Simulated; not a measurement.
# Timings for CH6AsNZn: B3LYP5 and B2PLYP

CH6AsNZn (SMILES N[CH2][Zn][AsH2]) has 10 atoms, and is taken here as neutral and with spin multiplicity 3, which need not be its ground state. A run at the B2PLYP/cc-pVTZ level (255 basis functions) finished in 47 s, on 4 threads of an Arm Neoverse V1. Every run below took under five minutes.

Neighbour distances include: Zn–As 2.37 Å, Zn–C 1.96 Å, C–N 1.50 Å, As–H 1.54 to 1.63 Å. The geometry need not be a minimum. Single point with forces, computed with an electronic-structure code. Settings: def2-TZVPD (233 functions); restricted open-shell. B3LYP5 took 75 s on 4 threads of an Arm Neoverse V1. Result: energy −4111.38503 hartree, dipole 2.19 D.

Another geometry was used too. Neighbour distances include: Zn–As 2.51 Å, Zn–C 2.07 Å, C–N 1.54 Å, As–H 1.60 Å. The geometry need not be a minimum. Single point, computed with an electronic-structure code. Settings: cc-pVTZ (255 functions); unrestricted. B2PLYP (16 frozen orbitals) took 47 s on 4 threads of an Arm Neoverse V1. Result: energy −4111.04692 hartree.

The B2PLYP/cc-pVTZ run was launched with `dft run in.yaml --threads 4 --pin off --events-out ev --progress --plain --max-ram 10444MiB`.

Each time is the wall time of a single run on a shared host, where other jobs can slow it. The program was a development build of December 2026, and later builds may differ in speed. Unless noted, its times include a search for a lower state from other starts. Results belong to these settings; their convergence is not shown here.
